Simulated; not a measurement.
# How long does r²SCAN take for Rb2OsO3?

The system is a crystal of composition Rb2OsO3. A run at the r²SCAN level (12 atoms, 6×6×6 k mesh) took 3.4 min, on 1 thread of an Intel Xeon 6975P-C (Granite Rapids).

Starting cell: 12 atoms, space group Cmcm, edges of 6.347, 6.347 and 6.173 Å, angles of 90°, 90° and 70.6°, 19.55 Å³ per atom. Relaxation of cell and atoms, computed with an electronic-structure code. Further output: populations. Settings: plane waves to 420 eV with PAW; a 6×6×6 k mesh; spin-polarised. PBE took 5.5 min on 1 thread of an Intel Xeon 6975P-C (Granite Rapids). Result: relaxed volume 19.47 Å³/atom, no gap, net moment 2.41 μB.

Another cell: 12 atoms, space group Cmcm, edges of 6.328, 6.328 and 6.194 Å, angles of 90°, 90° and 70.4°, 19.47 Å³ per atom. Single point with forces, stress and populations, run with an electronic-structure code. Settings: plane waves to 500 eV with PAW; a 6×6×6 k mesh; spin-polarised. r²SCAN took 3.4 min on 1 thread of an Intel Xeon 6975P-C (Granite Rapids). Result: no gap, pressure −1.5 GPa, largest force 1.082 eV/Å, net moment 4.00 μB.

The forces show that the atoms are well away from equilibrium.

The r²SCAN run was launched with `dft run input.yaml --threads 1 --pin off --max-ram 2560MiB --backend cpu --events-out ev --progress --plain --runs-dir out`.

Each time is the wall time of a single run on a host shared with other jobs, which makes it rough. The times of the program are those of a development build of December 2026. With spin, its times can include a search for a lower state. Some runs may not have reached the lowest state. The results hold for the settings shown, and need not be converged.
